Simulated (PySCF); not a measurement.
# What PBE0 and B3LYP cost for CH2F3P3

CH2F3P3 (SMILES FC(F)(F)p1[pH][pH]1) has 9 atoms, and is taken here as neutral and with spin multiplicity 1. A TDDFT calculation at the B3LYP/def2-SVPD level (177 basis functions) needed 18 s in PySCF, on 1 thread of an Arm Neoverse V1. Every run below took under a minute.

Neighbour distances: P–P 2.17 to 2.19 Å, C–P 1.89 Å, C–F 1.33 to 1.34 Å, P–H 1.40 to 1.41 Å. NMR calculation with field gradients, run with PySCF 2.14.0 (with in-house routines). Settings: pcSseg-1 (150 functions); density fitting. PBE0 took 14 s on 1 thread of an Arm Neoverse V1. Result: mean C shielding 47.4 ppm, mean H shielding 31.19 ppm, HOMO–LUMO gap 6.76 eV.

Another geometry was used too. Neighbour distances: P–P 2.13 to 2.23 Å, C–P 1.92 Å, C–F 1.30 to 1.37 Å, P–H 1.35 to 1.47 Å. TDDFT calculation with polarisability, computed with PySCF 2.14.0 (with in-house routines). Settings: def2-SVPD (177 functions); density fitting. B3LYP (5 singlets and 2 triplets) took 18 s on 1 thread of an Arm Neoverse V1. Result: lowest singlet excitation 5.18 eV, HOMO–LUMO gap 6.13 eV.

Each time is the wall time of a single run on a host shared with other jobs, which makes it rough. Results belong to these settings; their convergence is not shown here.
